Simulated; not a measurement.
# How long does CCSD(T) take for CH5NOSW?

CH5NOSW (SMILES [CH3][W]([NH2])(=[O])=[S]) has 10 atoms, and is taken here as neutral and with spin multiplicity 1. A run at the CCSD(T)/def2-TZVPP level (261 basis functions) needed 4.9 min, on 4 threads of an Arm Neoverse V2. Every run below took under ten minutes.

Neighbour distances include: W–S 2.14 Å, W–O 1.70 Å, W–N 1.93 Å, W–C 2.11 Å. Single points, computed with an electronic-structure code. Settings: core potential. Each one ran with 4 threads of an Arm Neoverse V2.

| Method | Basis | Energy (hartree) | Correlation energy (hartree) | HOMO–LUMO gap (eV) | Dipole (D) | Wall time | Notes |
| --- | --- | --- | --- | --- | --- | --- | --- |
| LDA | def2-TZVPP (261 functions) | −633.80085 | – | 3.32 | – | 1.4 s |  |
| revPBE-D4 | def2-TZVPP (261 functions) | −636.61226 | – | 3.35 | – | 2.2 s |  |
| B97M-V | def2-TZVPP (261 functions) | −636.49691 | – | 3.83 | – | 9.5 s |  |
| r²SCAN-D4 | def2-TZVPP (261 functions) | −636.55862 | – | 3.70 | 4.28 | 5.5 s | also forces |
| HSE06-D4 | def2-TZVPP (261 functions) | −636.27058 | – | 4.53 | – | 3.4 s |  |
| PBE0-D4 | def2-TZVPP (261 functions) | −636.28716 | – | 5.31 | – | 3.0 s |  |
| r²SCAN0-D4 | def2-TZVPP (261 functions) | −636.45084 | – | 5.53 | – | 5.5 s |  |
| B2PLYP | def2-TZVPP (261 functions) | −636.26341 | – | – | – | 6.0 s | 8 frozen orbitals |
| MP2 | def2-QZVPP (472 functions) | −635.67487 | −1.44687 | – | – | 22 s | 8 frozen orbitals |
| RPA@PBE | def2-TZVPP (261 functions) | −636.08823 | −1.96059 | – | – | 8.0 s | 8 frozen orbitals |
| CCSD(T) | def2-TZVPP (261 functions) | −635.57834 | −1.37060 | – | – | 4.9 min | 8 frozen orbitals |

With matching settings and hardware, B2PLYP/def2-TZVPP took about 4.5 times as long as LDA/def2-TZVPP, RPA@PBE/def2-TZVPP about 5.9 times and CCSD(T)/def2-TZVPP about 220 times. No ratio to LDA/def2-TZVPP is drawn for r²SCAN-D4/def2-TZVPP or MP2/def2-QZVPP, since the runs differ in settings.

The CCSD(T)/def2-TZVPP run was launched with `dft run in.yaml --threads 4 --pin off --events-out ev --progress --plain --max-ram 10444MiB`.

Each time is the wall time of a single run on a host shared with other jobs, which makes it rough. The program was a development build of December 2026, and later builds may differ in speed. Unless noted, its times include a search for a lower state from other starts. Results belong to these settings; their convergence is not shown here.
